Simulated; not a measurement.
# The cost of calculations on SiPHO2

SiPHO2 (SMILES O=[Si]1OP1) has 5 atoms, and is taken here as neutral and with spin multiplicity 1. A run at the r²SCAN-D4/def2-SVP level (69 basis functions) needed 1.6 s, on 1 thread of an Arm Neoverse V2. Every run below took under ten seconds.

Neighbour distances: Si–P 2.17 Å, P–O 1.80 Å, Si–O 1.50 to 1.63 Å, P–H 1.42 Å. Single points, computed with an electronic-structure code. Each run used 1 thread of an Arm Neoverse V2.
- r²SCAN-D4 (def2-SVP, 69 functions; no search from other starts): 1.6 s; energy −781.44998 hartree
- HF (STO-3G, 29 functions): 0.14 s; energy −770.65309 hartree

No cost ratio is given, since the runs differ in settings.

The r²SCAN-D4/def2-SVP run was launched with `dft run input.yaml --threads 1 --pin off --max-ram 2610MiB --events-out events.jsonl --progress --plain --runs-dir runs`.

Times are wall-clock times, each measured once on a shared host, where other jobs can slow it. The program was a development build of December 2026, and later builds may differ in speed. Unless noted, its times include a search for a lower state from other starts. The results hold for the settings shown, and need not be converged.
